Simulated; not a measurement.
# Timings for MgGaSiH4: HF and r²SCAN

MgGaSiH4 has 7 atoms, and is taken here with a charge of −1 and with spin multiplicity 1. A run at the r²SCAN-D4/def2-SVPD level (115 basis functions) finished in 2.0 s, on 2 threads of an Arm Neoverse V2. Every run below took under ten seconds.

Neighbour distances: Ga–Si 2.59 Å, Mg–Si 3.07 Å, Mg–H 1.66 to 1.67 Å. No bond of normal length joins MgGaSiH2, H and H, which come within 2.34 Å. Single points, computed with an electronic-structure code. Each run used 2 threads of an Arm Neoverse V2.

| Method | Basis | Energy (hartree) | Wall time | Notes |
| --- | --- | --- | --- | --- |
| r²SCAN-D4 | def2-SVPD (115 functions) | −2416.24409 | 2.0 s | no search from other starts |
| HF | STO-3G (40 functions) | −2385.41471 | 0.42 s |  |

No ratio is drawn from the two times, since the runs differ in settings.

The r²SCAN-D4/def2-SVPD run was launched with `dft run input.yaml --threads 2 --pin off --max-ram 4350MiB --events-out events.jsonl --progress --plain --runs-dir runs`.

Times are wall-clock times, each measured once on a shared host, where other jobs can slow it. The program was a development build of December 2026, and later builds may differ in speed. Unless noted, its times include a search for a lower state from other starts. Results belong to these settings; their convergence is not shown here.
